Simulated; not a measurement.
# How long does CCSD(T) take for C4H2F2Si?

C4H2F2Si (SMILES C#C[Si](F)(F)C#C) has 9 atoms, and is taken here as neutral and with spin multiplicity 1. A run at the CCSD(T)/def2-TZVPP level (256 basis functions) took 3.2 min, on 4 threads of an Arm Neoverse V2. Every run below took under five minutes.

Neighbour distances: Si–F 1.58 Å, Si–C 1.80 Å, C–C 1.20 Å, C–H 1.07 Å. Single points, run with an electronic-structure code. Each one ran with 4 threads of an Arm Neoverse V2.

| Method | Basis | Energy (hartree) | Correlation energy (hartree) | HOMO–LUMO gap (eV) | Dipole (D) | Wall time | Notes |
| --- | --- | --- | --- | --- | --- | --- | --- |
| LDA | def2-TZVPP (256 functions) | −639.14446 | – | 5.36 | – | 1.1 s |  |
| revPBE-D4 | def2-TZVPP (256 functions) | −642.83552 | – | 5.47 | – | 1.7 s |  |
| B97M-V | def2-TZVPP (256 functions) | −642.85507 | – | 5.93 | – | 7.5 s |  |
| r²SCAN | def2-TZVPP (256 functions) | −643.55869 | – | – | 2.58 | 3.9 s | scalar-relativistic; also forces |
| HSE06-D4 | def2-TZVPP (256 functions) | −642.46583 | – | 6.80 | – | 2.7 s |  |
| PBE0-D4 | def2-TZVPP (256 functions) | −642.48910 | – | 7.58 | – | 2.5 s |  |
| r²SCAN0-D4 | def2-TZVPP (256 functions) | −642.74196 | – | 7.88 | – | 3.9 s |  |
| B2PLYP | def2-TZVPP (256 functions) | −642.64858 | – | – | – | 5.0 s | 11 frozen orbitals |
| MP2 | def2-QZVPP (472 functions) | −641.97135 | −1.29045 | – | – | 18 s | 11 frozen orbitals |
| RPA@PBE | def2-TZVPP (256 functions) | −642.41914 | −1.83827 | – | – | 4.3 s | 11 frozen orbitals |
| CCSD(T) | def2-TZVPP (256 functions) | −641.91833 | −1.26250 | – | – | 3.2 min | 11 frozen orbitals |

With matching settings and hardware, B2PLYP/def2-TZVPP took about 4.5 times as long as LDA/def2-TZVPP, RPA@PBE/def2-TZVPP about 3.9 times and CCSD(T)/def2-TZVPP about 170 times. No ratio to LDA/def2-TZVPP is drawn for r²SCAN/def2-TZVPP or MP2/def2-QZVPP, since the runs differ in settings.

The CCSD(T)/def2-TZVPP run was launched with `dft run in.yaml --threads 4 --pin off --events-out ev --progress --plain --max-ram 10444MiB`.

Times are wall-clock times, each measured once on a shared host, where other jobs can slow it. The program was a development build of December 2026, and later builds may differ in speed. Unless noted, its times include a search for a lower state from other starts. The results hold for the settings shown, and need not be converged.
